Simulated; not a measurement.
# CH6AlBO at 11 levels of theory: results, times and hardware

CH6AlBO (SMILES C[BH][AlH][OH]) has 10 atoms, and is taken here as neutral and with spin multiplicity 1. A run at the CCSD(T)/def2-TZVPP level (219 basis functions) needed 63 s, on 2 threads of an Arm Neoverse V2. Every run below took under five minutes.

Neighbour distances include: Al–O 1.71 Å, Al–B 2.13 Å, B–C 1.56 Å, Al–H 1.60 Å. Single points, run with an electronic-structure code. Settings: def2-TZVPP (219 functions). Hardware for each run: 2 threads of an Arm Neoverse V2.

| Method | Energy (hartree) | Correlation energy (hartree) | HOMO–LUMO gap (eV) | Dipole (D) | Wall time | Notes |
| --- | --- | --- | --- | --- | --- | --- |
| LDA | −382.01099 | – | 2.93 | – | 1.1 s |  |
| BLYP-D4 | −384.26519 | – | 3.23 | – | 2.0 s |  |
| B97M-V | −384.23572 | – | 3.61 | – | 9.0 s |  |
| r²SCAN-D4 | −384.19282 | – | 3.70 | 0.51 | 4.6 s | also forces |
| CAM-B3LYP-D4 | −384.24802 | – | 7.78 | – | 3.0 s |  |
| HSE06-D4 | −384.00609 | – | 4.51 | – | 2.8 s |  |
| PBE0-D4 | −384.02078 | – | 5.29 | – | 2.6 s |  |
| B2PLYP | −384.07081 | – | – | – | 4.6 s | 8 frozen orbitals |
| MP2 | −383.51449 | −0.59631 | – | – | 12 s | 8 frozen orbitals |
| RPA@PBE | −383.89786 | −1.02313 | – | – | 7.0 s | 8 frozen orbitals |
| CCSD(T) | −383.57757 | −0.65939 | – | – | 63 s | 8 frozen orbitals |

With matching settings and hardware, B2PLYP took about 4.0 times as long as LDA, RPA@PBE about 6.1 times and CCSD(T) about 55 times. No ratio to LDA is drawn for r²SCAN-D4 or MP2, since the runs differ in settings. MP2 gives 90 % of the correlation energy of CCSD(T).

The CCSD(T) run was launched with `dft run in.yaml --threads 2 --pin off --events-out ev --progress --plain --max-ram 4352MiB`.

Each time is the wall time of a single run on a shared host, where other jobs can slow it. The program was a development build of December 2026, and later builds may differ in speed. Unless noted, its times include a search for a lower state from other starts. Results belong to these settings; their convergence is not shown here.
